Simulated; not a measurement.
# Timings for C4Cl4Cu4O4: PBE, RPA@PBE and more

C4Cl4Cu4O4 has 16 atoms, and is taken here as neutral and with spin multiplicity 1. A run at the RPA@PBE/def2-TZVP level (576 basis functions) needed 30 s, on one NVIDIA H100 GPU and 2 threads of an AMD EPYC 7R13 (Zen 3), building on an earlier run. Every run below took under five minutes.

Neighbour distances: Cu–Cu 3.15 Å, Cu–Cl 2.40 Å, Cu–C 1.81 Å, C–O 1.14 Å. Single points, run with an electronic-structure code. Settings: no search from other starts.

| Method | Basis | Energy (hartree) | Correlation energy (hartree) | HOMO–LUMO gap (eV) | Wall time | Hardware | Notes |
| --- | --- | --- | --- | --- | --- | --- | --- |
| PBE-D4 | def2-TZVP (576 functions) | −8854.74262 | – | 3.16 | 12 s | 1 × NVIDIA H100 + 2 threads, AMD EPYC 7R13 (Zen 3) | density fitting; started from an earlier run; also forces |
| r²SCAN-D4 | def2-TZVP (576 functions) | −8856.55354 | – | 3.53 | 13 s | 1 × NVIDIA H100 + 2 threads, AMD EPYC 7R13 (Zen 3) | density fitting; started from an earlier run |
| HF | STO-3G (148 functions) | −8744.29734 | – | 4.63 | 2.2 min | 2 threads, AMD EPYC 7R13 (Zen 3) |  |
| PBE0-D4 | def2-TZVP (576 functions) | −8854.82162 | – | 5.60 | 6.5 s | 1 × NVIDIA H100 + 2 threads, AMD EPYC 7R13 (Zen 3) | density fitting; started from an earlier run |
| MP2 | def2-TZVP (576 functions) | −8849.34562 | −4.09522 | – | 37 s | 1 × NVIDIA H100 + 2 threads, AMD EPYC 7R13 (Zen 3) | 64 frozen orbitals; started from an earlier run |
| RPA@PBE | def2-TZVP (576 functions) | −8850.59120 | −5.72823 | – | 30 s | 1 × NVIDIA H100 + 2 threads, AMD EPYC 7R13 (Zen 3) | 64 frozen orbitals; started from an earlier run |

No ratio to PBE-D4/def2-TZVP is drawn for the higher levels, since the runs differ in settings. A busy host probably lengthened the runs of PBE-D4/def2-TZVP, r²SCAN-D4/def2-TZVP and MP2/def2-TZVP.

The RPA@PBE/def2-TZVP run was launched with `dft run in.yaml --threads 2 --pin off --events-out ev --progress --plain --max-ram 32768MiB --backend cuda --devices 0, --max-vram 18GiB`.

Times are wall-clock times, each measured once on a host shared with other jobs, which makes it rough. Other jobs may have used the GPU too. The program was a development build of December 2026, and later builds may differ in speed. Results belong to these settings; their convergence is not shown here.
